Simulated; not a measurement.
# Zn3H12O3: results and run times by method

Zn3H12O3 has 18 atoms, and is taken here as neutral and with spin multiplicity 3, which need not be its ground state. A run at the PBE0-D4/def2-TZVP level (309 basis functions) finished in 27 s, on 4 threads of an Intel Xeon 6975P-C (Granite Rapids). Every run below took under a minute.

Neighbour distances: Zn–H 1.58 Å, O–H 0.98 Å. No bond of normal length joins its 6 pieces, which come within 2.35 Å. Single points, run with an electronic-structure code. Settings: def2-TZVP (309 functions); unrestricted; no search from other starts. Hardware for each run: 4 threads of an Intel Xeon 6975P-C (Granite Rapids).
- PBE-D4 (started from an earlier run): 17 s; energy −5569.88663 hartree
- PBE0-D4: 27 s; energy −5569.91873 hartree

No ratio is drawn from the two times, since the runs differ in settings.

The PBE0-D4 run was launched with `dft run in.yaml --threads 4 --pin off --events-out ev --progress --plain --max-ram 4787MiB`.

Each time is the wall time of a single run on a host shared with other jobs, which makes it rough. The program was a development build of December 2026, and later builds may differ in speed. The results hold for the settings shown, and need not be converged.
